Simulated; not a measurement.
# Cd3Se2S at 3 levels of theory: results, times and hardware

The system is a crystal of composition Cd3Se2S. A run at the r²SCAN level (6 atoms, 10×10×10 k mesh) finished in 19 min, on 1 thread of an Intel Xeon at 2.5 GHz (Skylake/Cascade Lake).

Cell: 6 atoms, space group I-4m2, edges of 9.646 Å, angles of 154.1°, 154.1° and 36.9°, 28.44 Å³ per atom. Single points with forces and stress, computed with an electronic-structure code. Settings: no spin polarisation.
- LDA (plane waves to 420 eV with PAW; 10×10×10 mesh; also bands on a path, DOS, Bader charges, populations and fields on a grid): 13 min on 1 thread of an Intel Xeon at 2.5 GHz (Skylake/Cascade Lake); gap 0.36 eV, pressure −4.5 GPa, largest force 0.018 eV/Å
- PBE (plane waves to 420 eV with PAW; 6×6×6 mesh): 5.6 s on 4 threads of an AMD EPYC 7R43 (Zen 3); gap 0.63 eV, pressure 0.0 GPa, largest force 0.003 eV/Å
- r²SCAN (plane waves to 500 eV with PAW; 10×10×10 mesh; also bands on a path, DOS, Bader charges and populations): 19 min on 1 thread of an Intel Xeon at 2.5 GHz (Skylake/Cascade Lake); gap 1.09 eV, pressure −1.5 GPa, largest force 0.013 eV/Å

No ratio to PBE is drawn for r²SCAN, since the runs differ in hardware and settings.

The r²SCAN run was launched with `dft run input.yaml --threads 1 --pin off --max-ram 2560MiB --backend cpu --events-out ev --progress --plain --runs-dir out`.

Times are wall-clock times, each measured once on a host shared with other jobs, which makes it rough. The program was a development build of December 2026, and later builds may differ in speed. Gaps are read on the k mesh, which can miss the band edges. Results belong to these settings; their convergence is not shown here.
